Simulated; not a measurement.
The cost of calculations on C3H7NSi

C3H7NSi (SMILES C#C[SiH2]CN) has 12 atoms, and is taken here as neutral and with spin multiplicity 1. A run at the CCSD(T)/def2-TZVPP level (264 basis functions) took 43 s, on 4 threads of an Intel Xeon 6975P-C (Granite Rapids). Every run below took under a minute.

Neighbour distances include: Si–C 1.83 to 1.88 Å, C–N 1.46 Å, C–C 1.21 Å, Si–H 1.48 to 1.49 Å. Single points, computed with an electronic-structure code. Each one ran with 4 threads of an Intel Xeon 6975P-C (Granite Rapids).

Method     Basis                       Energy (hartree)  Correlation energy (hartree)  HOMO–LUMO gap (eV)  Dipole (D)  Wall time  Notes
PBE-D4     def2-TZVPP (264 functions)  −462.41121        –                             4.44                1.63        1.6 s      also forces
r²SCAN-D4  def2-TZVPP (264 functions)  −462.65333        –                             5.00                1.66        2.4 s      also forces
PBE0-D4    def2-TZVPP (264 functions)  −462.45569        –                             6.84                –           1.7 s
ωB97M-V    def2-TZVPP (264 functions)  −462.68473        –                             11.13               1.65        5.5 s      also forces
ωB97X-V    def2-TZVPP (264 functions)  −462.68607        –                             11.45               –           3.8 s
B2PLYP     def2-TZVPP (264 functions)  −462.51502        –                             –                   –           3.7 s      9 frozen orbitals
MP2        def2-QZVPP (508 functions)  −461.96459        −0.86768                      –                   –           14 s       9 frozen orbitals
CCSD(T)    def2-TZVPP (264 functions)  −461.97333        −0.89330                      –                   –           43 s       9 frozen orbitals

At the same numerical settings on the same kind of machine, r²SCAN-D4/def2-TZVPP took about 1.5 times as long as PBE-D4/def2-TZVPP, and ωB97M-V/def2-TZVPP about 3.6 times. No ratio to PBE-D4/def2-TZVPP is drawn for the other higher levels, since the runs differ in settings.

The CCSD(T)/def2-TZVPP run was launched with:
    dft run in.yaml --threads 4 --pin off --events-out ev --progress --plain --max-ram 10444MiB

Times are wall-clock times, each measured once on a shared host, where other jobs can slow it. The program was a development build of December 2026, and later builds may differ in speed. Unless noted, its times include a search for a lower state from other starts. The results hold for the settings shown, and need not be converged.
